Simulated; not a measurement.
# What PBE and r²SCAN cost for CsLiCr2Te2S3

The system is a crystal of composition CsLiCr2Te2S3. A run at the r²SCAN level (9 atoms, 6×6×4 k mesh) took 5.6 min, on 1 thread of an Intel Xeon Platinum 8488C (Sapphire Rapids).

Starting cell: 9 atoms, space group Cmm2, edges of 5.469, 5.469 and 10.136 Å, angles of 90°, 90° and 117°, 30.03 Å³ per atom. Relaxation of cell and atoms, run with an electronic-structure code. Further output: populations. Settings: plane waves to 420 eV with PAW; a 3×3×2 k mesh; spin-polarised. PBE took 13 min on 1 thread of an Intel Xeon Platinum 8488C (Sapphire Rapids). Result: relaxed volume 32.83 Å³/atom, no gap, net moment 6.00 μB.

Another cell: 9 atoms, space group Cmm2, edges of 5.607, 5.607 and 8.512 Å, angles of 90°, 90° and 119.7°, 25.82 Å³ per atom. Single point with forces, stress and populations, run with an electronic-structure code. Settings: plane waves to 500 eV with PAW; a 6×6×4 k mesh; spin-polarised. r²SCAN took 5.6 min on 1 thread of an Intel Xeon Platinum 8488C (Sapphire Rapids). Result: no gap, pressure 2.3 GPa, largest force 0.830 eV/Å, net moment 5.94 μB.

The forces show that the atoms are well away from equilibrium.

The r²SCAN run was launched with `dft run input.yaml --threads 1 --pin off --max-ram 2816MiB --backend cpu --events-out ev --progress --plain --runs-dir out`.

Each time is the wall time of a single run on a host shared with other jobs, which makes it rough. The times of the program are those of a development build of December 2026. With spin, its times can include a search for a lower state. Some runs may not have reached the lowest state. Results belong to these settings; their convergence is not shown here.
